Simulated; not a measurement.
The cost of calculations on C4H11P

C4H11P (SMILES CCC(C)P) has 16 atoms, and is taken here as neutral and with spin multiplicity 1. A run at the r²SCAN-D4/def2-SVP level (129 basis functions) finished in 5.7 s, on 2 threads of an AMD EPYC (Zen 3). Every run below took under ten seconds.

Neighbour distances: C–P 1.88 Å, C–C 1.52 to 1.53 Å, P–H 1.40 Å, C–H 1.09 to 1.10 Å. Single points, run with an electronic-structure code. Each run used 2 threads of an AMD EPYC (Zen 3).

Method     Basis                     Energy (hartree)  Wall time  Notes
r²SCAN-D4  def2-SVP (129 functions)  −500.04059        5.7 s      no search from other starts
HF         STO-3G (40 functions)     −492.95766        0.90 s

No cost ratio is given, since the runs differ in settings.

The r²SCAN-D4/def2-SVP run was launched with:
    dft run input.yaml --threads 2 --pin off --max-ram 4350MiB --events-out events.jsonl --progress --plain --runs-dir runs

Each time is the wall time of a single run on a host shared with other jobs, which makes it rough. The times of the program are those of a development build of December 2026. Unless noted, its times include a search for a lower state from other starts. The results hold for the settings shown, and need not be converged.
